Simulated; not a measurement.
# What PBE and r²SCAN cost for SrCu2Ge2

The system is a crystal of composition SrCu2Ge2. A run at the r²SCAN level (5 atoms, 12×12×12 k mesh) finished in 6.5 min, on 1 thread of an AMD EPYC 7R43 (Zen 3). Every run below took under ten minutes.

Cell: 5 atoms, space group I4/mmm, edges of 5.973 Å, angles of 137.9°, 137.9° and 61.1°, 18.96 Å³ per atom. Single points with forces, stress, bands on a path, DOS, Bader charges and populations, run with an electronic-structure code. Settings: a 12×12×12 k mesh; no spin polarisation. Hardware for each run: 1 thread of an AMD EPYC 7R43 (Zen 3).

| Method | Basis | Gap (eV) | Pressure (GPa) | Largest force (eV/Å) | Wall time | Notes |
| --- | --- | --- | --- | --- | --- | --- |
| LDA | PAW, 420 eV | none | −6.8 | 0.256 | 4.0 min | also fields on a grid |
| PBE | PAW, 420 eV | none | 0.0 | 0.002 | 4.0 min |  |
| r²SCAN | PAW, 500 eV | none | −2.2 | 0.064 | 6.5 min | also fields on a grid |

No ratio to PBE is drawn for r²SCAN, since the runs differ in settings.

The r²SCAN run was launched with `dft run input.yaml --threads 1 --pin off --max-ram 2560MiB --backend cpu --events-out ev --progress --plain --runs-dir out`.

Times are wall-clock times, each measured once on a host shared with other jobs, which makes it rough. The program was a development build of December 2026, and later builds may differ in speed. The results hold for the settings shown, and need not be converged.
